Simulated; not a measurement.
# How long does HSE06 take for Si10H2?

The system is a slab of composition Si10H2. A relaxation of the atoms at the HSE06 level (12 atoms, 6×6×1 k mesh) took 1.7 min, on 4 threads of an Intel Xeon 6975P-C (Granite Rapids). Every run below took under five minutes.

Starting cell: 12 atoms, edges of 3.840, 3.840 and 30.326 Å, angles of 90°, 90° and 60°. Relaxations of the atoms, computed with an electronic-structure code. Further output: fields on a grid. Settings: no spin polarisation.

| Method | Basis | k mesh | Gap (eV) | Wall time | Hardware |
| --- | --- | --- | --- | --- | --- |
| PBE | PAW, 420 eV | 8×8×1 | 0.92 | 6.3 s | 4 threads, Intel Xeon 6975P-C (Granite Rapids) |
| r²SCAN | PAW, 500 eV | 8×8×1 | 1.11 | 23 s | 4 threads, Intel Xeon Platinum 8488C (Sapphire Rapids) |
| HSE06 | PAW, 420 eV | 6×6×1 | 1.48 | 1.7 min | 4 threads, Intel Xeon 6975P-C (Granite Rapids) |

No ratio to PBE is drawn for r²SCAN or HSE06, since the runs differ in hardware or settings.

The HSE06 run was launched with `dft run input.yaml --threads 4 --pin off --max-ram 10240MiB --backend cpu --events-out ev --progress --plain --runs-dir out`.

Each time is the wall time of a single run on a host shared with other jobs, which makes it rough. The program was a development build of December 2026, and later builds may differ in speed. Gaps lie between the cell's highest filled and lowest empty level on the k mesh. Results belong to these settings; their convergence is not shown here.
